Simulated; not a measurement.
# Timings for Ga7Sb7: PBE, RPA@PBE and more

Ga7Sb7 has 14 atoms, and is taken here as neutral and with spin multiplicity 1. A run at the RPA@PBE/def2-SVP level (406 basis functions) took 16 s, on one NVIDIA H100 GPU and 2 threads of an AMD EPYC 7R13 (Zen 3), building on an earlier run. Every run below took under a minute.

Neighbour distances: Sb–Sb 2.87 Å, Ga–Sb 2.51 to 2.97 Å, Ga–Ga 2.85 to 3.02 Å. Single points, computed with an electronic-structure code. Settings: no search from other starts; core potential. Each run used one NVIDIA H100 GPU and 2 threads of an AMD EPYC 7R13 (Zen 3).

| Method | Basis | Energy (hartree) | Correlation energy (hartree) | HOMO–LUMO gap (eV) | Dipole (D) | Wall time | Notes |
| --- | --- | --- | --- | --- | --- | --- | --- |
| LDA | def2-TZVP (686 functions) | −15132.69871 | – | 0.94 | – | 11 s | density fitting; started from an earlier run |
| PBE-D4 | def2-TZVP (686 functions) | −15154.32121 | – | 0.96 | 1.59 | 11 s | density fitting; started from an earlier run; also forces |
| B97M-V | def2-TZVP (686 functions) | −15153.60378 | – | 1.03 | – | 19 s | density fitting; started from an earlier run |
| r²SCAN | def2-SVPD (490 functions) | −15155.07419 | – | – | 2.00 | 14 s | density fitting; also forces |
| HF | def2-TZVP (686 functions) | −15137.91556 | – | 5.45 | – | 14 s | density fitting; started from an earlier run |
| PBE0-D4 | def2-TZVP (686 functions) | −15154.62111 | – | 2.01 | – | 17 s | density fitting; started from an earlier run |
| MP2 | def2-SVP (406 functions) | −15138.47310 | −2.34837 | – | – | 12 s | 91 frozen orbitals; started from an earlier run |
| RPA@PBE | def2-SVP (406 functions) | −15139.18074 | −3.31063 | – | – | 16 s | 91 frozen orbitals; started from an earlier run |

No ratio to PBE-D4/def2-TZVP is drawn for the higher levels, since the runs differ in settings.

The RPA@PBE/def2-SVP run was launched with `dft run in.yaml --threads 2 --pin off --events-out ev --progress --plain --max-ram 32768MiB --backend cuda --devices 0, --max-vram 18GiB`.

Each time is the wall time of a single run on a host shared with other jobs, which makes it rough. Other jobs may have used the GPU too. The program was a development build of December 2026, and later builds may differ in speed. The results hold for the settings shown, and need not be converged.
